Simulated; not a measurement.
# Ag2O: results and run times by method

Ag2O has 3 atoms, and is taken here as neutral and with spin multiplicity 1. A run at the PBE0-D4/def2-TZVP level (111 basis functions) finished in 0.85 s, on 4 threads of an Arm Neoverse V2. Every run below took under ten seconds.

Neighbour distances: Ag–O 2.05 Å. Single points, run with an electronic-structure code. Settings: def2-TZVP (111 functions); core potential. Each one ran with 4 threads of an Arm Neoverse V2.

| Method | Energy (hartree) | HOMO–LUMO gap (eV) | Wall time | Notes |
| --- | --- | --- | --- | --- |
| PBE-D4 | −369.13276 | 0.75 | 0.65 s | no search from other starts; started from an earlier run |
| r²SCAN-D4 | −369.23308 | 1.08 | 1.6 s | no search from other starts; started from an earlier run |
| PBE0-D4 | −369.07499 | 2.72 | 0.85 s |  |

No ratio to PBE-D4 is drawn for r²SCAN-D4 or PBE0-D4, because of different settings or a start from an earlier run.

The PBE0-D4 run was launched with `dft run in.yaml --threads 4 --pin off --events-out ev --progress --plain --max-ram 3916MiB`.

Times are wall-clock times, each measured once on a shared host, where other jobs can slow it. The program was a development build of December 2026, and later builds may differ in speed. Unless noted, its times include a search for a lower state from other starts. The results hold for the settings shown, and need not be converged.
